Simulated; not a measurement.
What r²SCAN and CCSD(T) cost for CH2GeO

CH2GeO (SMILES [CH2]1[O][Ge]1) has 5 atoms, and is taken here as neutral and with spin multiplicity 1. A run at the CCSD(T)/def2-TZVPP level (138 basis functions) finished in 34 s, on 2 threads of an Intel Xeon at 2.5 GHz (Skylake/Cascade Lake). Every run below took under a minute.

Neighbour distances: Ge–O 1.81 Å, Ge–C 1.96 Å, C–O 1.45 Å, C–H 1.09 Å. Single points, run with an electronic-structure code. Each one ran with 2 threads of an Intel Xeon at 2.5 GHz (Skylake/Cascade Lake).

Method   Basis                       Energy (hartree)  Correlation energy (hartree)  HOMO–LUMO gap (eV)  Dipole (D)  Wall time  Notes
PBE0     def2-TZVPD (149 functions)  −2191.15309       –                             4.32                1.92        6.9 s      also forces
CCSD(T)  def2-TZVPP (138 functions)  −2189.92898       −0.67308                      –                   –           34 s       11 frozen orbitals

No ratio is drawn from the two times, since the runs differ in settings.

Another geometry was used too. Neighbour distances: Ge–O 1.75 Å, Ge–C 1.94 Å, C–O 1.45 Å, C–H 1.09 Å. Single point, computed with an electronic-structure code. Settings: def2-SVP (70 functions); no search from other starts. r²SCAN-D4 took 2.2 s on 2 threads of an Intel Xeon at 2.5 GHz (Skylake/Cascade Lake). Result: energy −2191.07227 hartree.

The CCSD(T)/def2-TZVPP run was launched with:
    dft run input.yaml --threads 2 --pin off --max-ram 4350MiB --events-out events.jsonl --progress --plain --runs-dir runs

Times are wall-clock times, each measured once on a shared host, where other jobs can slow it. The program was a development build of December 2026, and later builds may differ in speed. Unless noted, its times include a search for a lower state from other starts. The results hold for the settings shown, and need not be converged.
